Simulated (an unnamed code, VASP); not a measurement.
# The cost of calculations on BiN

The system is a crystal of composition BiN. A run at the HSE06 level (2 atoms, 8×8×6 k mesh) needed 40 min in VASP, with 4 MPI ranks on an AMD EPYC 7R43 (Zen 3).

Cell: 2 atoms, space group P-6m2, edges of 3.489, 3.489 and 3.265 Å, angles of 90°, 90° and 120°, 17.21 Å³ per atom. Single points with forces and stress, run with VASP 6.6.1. Settings: plane waves to 520 eV with PAW (Bi_d, N); no spin polarisation.

| Method | k mesh | Gap (eV) | Pressure (GPa) | Wall time | Hardware | Notes |
| --- | --- | --- | --- | --- | --- | --- |
| LDA | 12×12×10 | none | −7.1 | 31 s | 1 MPI rank, Intel Xeon 6975P-C (Granite Rapids) | also fields on a grid |
| PBEsol | 12×12×10 | none | −4.6 | 26 s | 1 MPI rank, Intel Xeon 6975P-C (Granite Rapids) | also fields on a grid |
| r²SCAN | 12×12×10 | none | −2.5 | 86 s | 1 MPI rank, Intel Xeon 6975P-C (Granite Rapids) |  |
| HSE06 | 8×8×6 | none | −4.5 | 40 min | 4 MPI ranks, AMD EPYC 7R43 (Zen 3) |  |

No ratio to LDA is drawn for r²SCAN or HSE06, since the runs differ in hardware or settings. The times of r²SCAN and HSE06 include a first step with PBE, which took 19 s and 7.3 s. A busy host probably lengthened the run of HSE06.

The cell is the same as above. Single points with forces, stress, populations and fields on a grid, computed with the unnamed code. Settings: no spin polarisation. Each run used 2 threads of an Arm Neoverse V1.

| Method | Basis | k mesh | Gap (eV) | Pressure (GPa) | Notes |
| --- | --- | --- | --- | --- | --- |
| PBE | PAW, 420 eV | 12×12×10 | none | 0.0 | also bands on a path, DOS and Bader charges |
| r²SCAN | PAW, 500 eV | 12×12×10 | none | −2.7 |  |
| HSE06 | PAW, 420 eV | 8×8×6 | none | −4.4 |  |

No ratio to PBE is drawn for r²SCAN or HSE06, since the runs differ in settings.

Each step of the HSE06 (VASP) run was launched with `mpirun -np 4 vasp_std > vasp.out`.

Times are wall-clock times, each measured once on a host shared with other jobs, which makes it rough. The results hold for the settings shown, and need not be converged.
